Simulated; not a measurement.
# C3H3Cl: results and run times by method

C3H3Cl has 7 atoms, and is taken here with a charge of +1 and with spin multiplicity 2. A run at the CCSD(T)/def2-TZVPP level (177 basis functions) took 3.6 min, on 2 threads of an Arm Neoverse V1. Every run below took under five minutes.

Neighbour distances: C–Cl 1.80 Å, C–C 1.30 to 1.46 Å, C–H 1.08 to 1.09 Å. Single points, run with an electronic-structure code. Settings: unrestricted. Hardware for each run: 2 threads of an Arm Neoverse V1.

| Method | Basis | Energy (hartree) | Correlation energy (hartree) | Wall time | Notes |
| --- | --- | --- | --- | --- | --- |
| PBE-D4 | def2-TZVPP (177 functions) | −575.58493 | – | 15 s |  |
| r²SCAN-D4 | def2-TZVPP (177 functions) | −575.81459 | – | 30 s |  |
| B3LYP-D4 | def2-TZVPP (177 functions) | −575.93491 | – | 22 s |  |
| PBE0-D4 | def2-TZVPP (177 functions) | −575.62200 | – | 28 s |  |
| ωB97M-V | def2-TZVPP (177 functions) | −575.83377 | – | 51 s |  |
| B2PLYP | def2-TZVPP (177 functions) | −575.66308 | – | 38 s | 8 frozen orbitals |
| MP2 | def2-QZVPP (331 functions) | −575.13701 | −0.65249 | 1.8 min | 8 frozen orbitals |
| CCSD(T) | def2-TZVPP (177 functions) | −575.14519 | −0.67844 | 3.6 min | 8 frozen orbitals |

No ratio to PBE-D4/def2-TZVPP is drawn for the higher levels, because of different settings or searches for a lower state.

The CCSD(T)/def2-TZVPP run was launched with `dft run in.yaml --threads 2 --pin off --events-out ev --progress --plain --max-ram 4352MiB`.

Times are wall-clock times, each measured once on a shared host, where other jobs can slow it. The times of the program are those of a development build of December 2026. Unless noted, its times include a search for a lower state from other starts. The results hold for the settings shown, and need not be converged.
